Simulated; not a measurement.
# Timings for WHO2ClF2: ωB97M-V and PBE0

WHO2ClF2 has 7 atoms, and is taken here with a charge of −1 and with spin multiplicity 2. A run at the PBE0/def2-TZVPD level (258 basis functions) needed 18 s, on 2 threads of an Arm Neoverse V1.

Neighbour distances: W–Cl 2.30 Å, W–F 1.86 to 1.87 Å, W–O 1.67 to 1.86 Å, O–H 0.96 Å. Single point, computed with an electronic-structure code. Settings: def2-TZVPD (258 functions); unrestricted; no search from other starts; core potential. PBE0 took 18 s on 2 threads of an Arm Neoverse V1. Result: energy −878.01379 hartree.

Another geometry was used too. Neighbour distances: W–Cl 2.58 Å, W–F 2.08 Å, W–O 1.88 to 2.09 Å, O–H 1.07 Å. The geometry need not be a minimum. Single point, computed with an electronic-structure code. Settings: def2-SVP (111 functions); unrestricted; density fitting; core potential. ωB97M-V took 70 s on 4 threads of an Arm Neoverse V2. Result: energy −877.64423 hartree.

The PBE0/def2-TZVPD run was launched with `dft run input.yaml --threads 2 --pin off --max-ram 5220MiB --events-out events.jsonl --progress --plain --runs-dir runs`.

Each time is the wall time of a single run on a shared host, where other jobs can slow it. The program was a development build of December 2026, and later builds may differ in speed. Unless noted, its times include a search for a lower state from other starts. The results hold for the settings shown, and need not be converged.
